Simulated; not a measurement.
# What PBE and CCSD(T) cost for ReNH2O3

ReNH2O3 has 7 atoms, and is taken here as neutral and with spin multiplicity 1. A run at the CCSD(T)/def2-TZVPP level (208 basis functions) took 2.4 min, on 4 threads of an Arm Neoverse V2, building on an earlier run. Every run below took under five minutes.

Neighbour distances: Re–O 1.71 Å, Re–N 1.92 Å, N–H 1.02 Å. Single points, computed with an electronic-structure code. Settings: no search from other starts; core potential; started from an earlier run. Each run used 4 threads of an Arm Neoverse V2.

| Method | Basis | Energy (hartree) | Correlation energy (hartree) | HOMO–LUMO gap (eV) | Wall time | Notes |
| --- | --- | --- | --- | --- | --- | --- |
| PBE-D4 | def2-TZVP (176 functions) | −359.98369 | – | 3.84 | 1.4 s |  |
| revPBE-D4 | def2-TZVP (176 functions) | −360.23128 | – | 3.85 | 1.4 s |  |
| B97M-V | def2-TZVP (176 functions) | −360.11006 | – | 4.30 | 5.0 s |  |
| r²SCAN-D4 | def2-TZVP (176 functions) | −360.11508 | – | 4.19 | 2.6 s |  |
| BHLYP-D4 | def2-TZVP (176 functions) | −359.84863 | – | 8.17 | 1.8 s |  |
| PBE0-D4 | def2-TZVP (176 functions) | −359.86930 | – | 5.98 | 1.7 s |  |
| ωB97M-V | def2-TZVP (176 functions) | −359.98761 | – | 10.37 | 6.0 s |  |
| B2PLYP | def2-TZVP (176 functions) | −359.87559 | – | – | 8.5 s | 4 frozen orbitals; also forces |
| MP2 | def2-TZVP (176 functions) | −359.36268 | −1.49752 | – | 1.7 s | 4 frozen orbitals |
| RPA@PBE | def2-TZVP (176 functions) | −359.81040 | −2.03609 | – | 3.2 s | 4 frozen orbitals |
| CCSD(T) | def2-TZVPP (208 functions) | −359.43708 | −1.55755 | – | 2.4 min | 4 frozen orbitals |

No ratio to PBE-D4/def2-TZVP is drawn for the higher levels, because of different settings or a start from an earlier run.

The CCSD(T)/def2-TZVPP run was launched with `dft run in.yaml --threads 4 --pin off --events-out ev --progress --plain --max-ram 3916MiB`.

Times are wall-clock times, each measured once on a shared host, where other jobs can slow it. The program was a development build of December 2026, and later builds may differ in speed. The results hold for the settings shown, and need not be converged.
